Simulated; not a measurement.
SnSiNH3 at 3 levels of theory: results, times and hardware

SnSiNH3 (SMILES N[SiH]=[Sn]) has 6 atoms, and is taken here as neutral and with spin multiplicity 3, which need not be its ground state. A run at the CCSD(T)/def2-TZVPP level (165 basis functions) needed 2.6 min, on 2 threads of an Arm Neoverse V1. Every run below took under five minutes.

Neighbour distances: Sn–Si 2.44 Å, Si–N 1.72 Å, Si–H 1.48 Å, N–H 1.00 to 1.01 Å. Single points, run with an electronic-structure code. Settings: unrestricted. Each one ran with 2 threads of an Arm Neoverse V1.

Method     Basis                    Energy (hartree)  Wall time  Notes
r²SCAN-D4  def2-SVP (73 functions)  −560.22020        2.2 s      no search from other starts; core potential
HF         STO-3G (44 functions)    −6304.29675       1.1 s

No cost ratio is given, since the runs differ in settings.

Another geometry was used too. Neighbour distances: Sn–Si 2.55 Å, Si–N 1.71 Å, Si–H 1.51 Å, N–H 1.01 Å. Single point, computed with an electronic-structure code. Settings: def2-TZVPP (165 functions); unrestricted; core potential. CCSD(T) (10 frozen orbitals) took 2.6 min on 2 threads of an Arm Neoverse V1. Result: energy −559.17165 hartree, correlation energy −0.64945 hartree.

The CCSD(T)/def2-TZVPP run was launched with:
    dft run input.yaml --threads 2 --pin off --max-ram 4350MiB --events-out events.jsonl --progress --plain --runs-dir runs

Times are wall-clock times, each measured once on a shared host, where other jobs can slow it. The program was a development build of December 2026, and later builds may differ in speed. Unless noted, its times include a search for a lower state from other starts. The results hold for the settings shown, and need not be converged.
